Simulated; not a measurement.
# Timings for Mg5Cd3In16S32: PBEsol and HSE06

The system is a periodic cell of composition Mg5Cd3In16S32. A run at the HSE06 level (56 atoms, 1×1×1 k mesh) finished in 22 s, on one NVIDIA GB300 GPU and 8 threads of an Arm Neoverse V2. Every run below took under a minute.

Cell: 56 atoms, edges of 10.793 Å, angles of 90°, 22.45 Å³ per atom. Single point with forces, populations and analysis of states, computed with an electronic-structure code. Settings: plane waves to 420 eV with PAW; a 1×1×1 k mesh; no spin polarisation. HSE06 took 22 s on one NVIDIA GB300 GPU and 8 threads of an Arm Neoverse V2. Result: gap 2.81 eV, largest force 0.181 eV/Å.

Starting cell: 56 atoms, edges of 10.793 Å, angles of 90°, 22.45 Å³ per atom. Its atoms' positions may differ from those above. Relaxation of the atoms and part of the cell, run with an electronic-structure code. Further output: populations. Settings: plane waves to 420 eV with PAW; a 1×1×1 shifted k mesh; no spin polarisation; symmetry off. PBEsol took 6.8 s on one NVIDIA GB300 GPU and 8 threads of an Arm Neoverse V2. Result: relaxed volume 22.45 Å³/atom, gap 2.30 eV.

The HSE06 run was launched with `dft run in.yaml --threads 8 --pin off --max-ram 118750MiB --runs-dir r --events-out ev --progress --plain --backend cuda --devices 0,`.

Each time is the wall time of a single run on a shared host, where other jobs can slow it. Other jobs may have used the GPU too. The times of the program are those of a development build of December 2026. Gaps are read on the k mesh, which can miss the band edges. The results hold for the settings shown, and need not be converged.
